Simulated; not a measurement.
# The cost of calculations on Mg3H12S3

Mg3H12S3 has 18 atoms, and is taken here as neutral and with spin multiplicity 3, which need not be its ground state. A run at the PBE0-D4/def2-TZVP level (279 basis functions) needed 44 s, on 4 threads of an Arm Neoverse V2. Every run below took under a minute.

Neighbour distances: Mg–S 2.87 Å, S–H 1.35 Å, Mg–H 1.72 to 1.73 Å. Single points, computed with an electronic-structure code. Settings: unrestricted; no search from other starts. Each run used 4 threads of an Arm Neoverse V2.
- PBE-D4 (def2-TZVP, 279 functions; started from an earlier run): 10 s; energy −1800.92255 hartree
- LC-ωPBE (def2-SVPD, 240 functions): 58 s; energy −1800.59848 hartree
- PBE0-D4 (def2-TZVP, 279 functions): 44 s; energy −1801.05318 hartree

No ratio to PBE-D4/def2-TZVP is drawn for LC-ωPBE/def2-SVPD or PBE0-D4/def2-TZVP, since the runs differ in settings.

The PBE0-D4/def2-TZVP run was launched with `dft run in.yaml --threads 4 --pin off --events-out ev --progress --plain --max-ram 4787MiB`.

Each time is the wall time of a single run on a shared host, where other jobs can slow it. The program was a development build of December 2026, and later builds may differ in speed. The results hold for the settings shown, and need not be converged.
